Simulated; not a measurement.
# What PBE and MP2 cost for C6H18AsN3

C6H18AsN3 has 28 atoms, and is taken here as neutral and with spin multiplicity 1. A run at the MP2/def2-SVP level (248 basis functions) finished in 14 s, on 6 threads of an Intel Xeon at 2.5 GHz, building on an earlier run.

Neighbour distances: As–N 1.86 to 1.88 Å, C–N 1.44 to 1.45 Å, C–H 1.10 to 1.11 Å. Single points, run with an electronic-structure code. Settings: no search from other starts. Hardware for each run: 6 threads of an Intel Xeon at 2.5 GHz.
- PBE-D4 (def2-TZVP, 435 functions; started from an earlier run): 13 s; energy −2638.88503 hartree, HOMO–LUMO gap 4.22 eV
- r²SCAN-D4 (def2-TZVP, 435 functions; started from an earlier run): 22 s; energy −2639.48442 hartree, HOMO–LUMO gap 4.67 eV
- HF (STO-3G, 81 functions): 1.5 s; energy −2605.44361 hartree, HOMO–LUMO gap 16.17 eV
- PBE0-D4 (def2-TZVP, 435 functions; started from an earlier run): 30 s; energy −2638.99510 hartree, HOMO–LUMO gap 6.32 eV
- B2PLYP (def2-TZVP, 435 functions; 18 frozen orbitals; started from an earlier run): 51 s; energy −2638.97890 hartree
- MP2 (def2-SVP, 248 functions; 18 frozen orbitals; started from an earlier run): 14 s; energy −2636.23733 hartree, correlation energy −1.62169 hartree

No ratio to PBE-D4/def2-TZVP is drawn for the higher levels, because of different settings or a start from an earlier run.

The MP2/def2-SVP run was launched with `dft run in.yaml --threads 6 --pin off --events-out ev --progress --plain --max-ram 7833MiB`.

Times are wall-clock times, each measured once on a host shared with other jobs, which makes it rough. The times of the program are those of a development build of December 2026. The results hold for the settings shown, and need not be converged.
